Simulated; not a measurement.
# CHF3W at 10 levels of theory: results, times and hardware

CHF3W has 6 atoms, and is taken here as neutral and with spin multiplicity 1. A run at the CCSD(T)/def2-TZVPP level (194 basis functions) finished in 51 s, on 4 threads of an Intel Xeon Platinum 8581C (Emerald Rapids), building on an earlier run. Every run below took under a minute.

Neighbour distances: W–F 1.87 Å, W–C 1.74 Å, C–H 1.09 Å. Single points, computed with an electronic-structure code. Settings: no search from other starts; core potential; started from an earlier run. Hardware for each run: 4 threads of an Intel Xeon Platinum 8581C (Emerald Rapids).

| Method | Basis | Energy (hartree) | Correlation energy (hartree) | HOMO–LUMO gap (eV) | Dipole (D) | Wall time | Notes |
| --- | --- | --- | --- | --- | --- | --- | --- |
| BLYP-D4 | def2-TZVP (170 functions) | −405.58008 | – | 3.56 | – | 0.75 s |  |
| PBE-D4 | def2-TZVP (170 functions) | −405.32518 | – | 3.62 | – | 0.70 s |  |
| r²SCAN-D4 | def2-TZVP (170 functions) | −405.49797 | – | 4.02 | 0.10 | 1.4 s | also forces |
| B3LYP-D4 | def2-TZVP (170 functions) | −405.62758 | – | 5.34 | – | 0.90 s |  |
| PBE0-D4 | def2-TZVP (170 functions) | −405.24990 | – | 5.87 | – | 0.90 s |  |
| ωB97M-V | def2-TZVP (170 functions) | −405.40886 | – | 10.33 | – | 2.7 s |  |
| PBE-QIDH | def2-TZVP (170 functions) | −405.07918 | – | – | – | 1.8 s | 4 frozen orbitals |
| MP2 | def2-TZVP (170 functions) | −404.71987 | −1.34050 | – | – | 1.2 s | 4 frozen orbitals |
| RPA@PBE | def2-TZVP (170 functions) | −405.20456 | −1.91852 | – | – | 1.9 s | 4 frozen orbitals |
| CCSD(T) | def2-TZVPP (194 functions) | −404.81577 | −1.42677 | – | – | 51 s | 4 frozen orbitals |

No ratio to PBE-D4/def2-TZVP is drawn for the higher levels, because of different settings or a start from an earlier run.

The CCSD(T)/def2-TZVPP run was launched with `dft run in.yaml --threads 4 --pin off --events-out ev --progress --plain --max-ram 3916MiB`.

Each time is the wall time of a single run on a host shared with other jobs, which makes it rough. The times of the program are those of a development build of December 2026. Results belong to these settings; their convergence is not shown here.
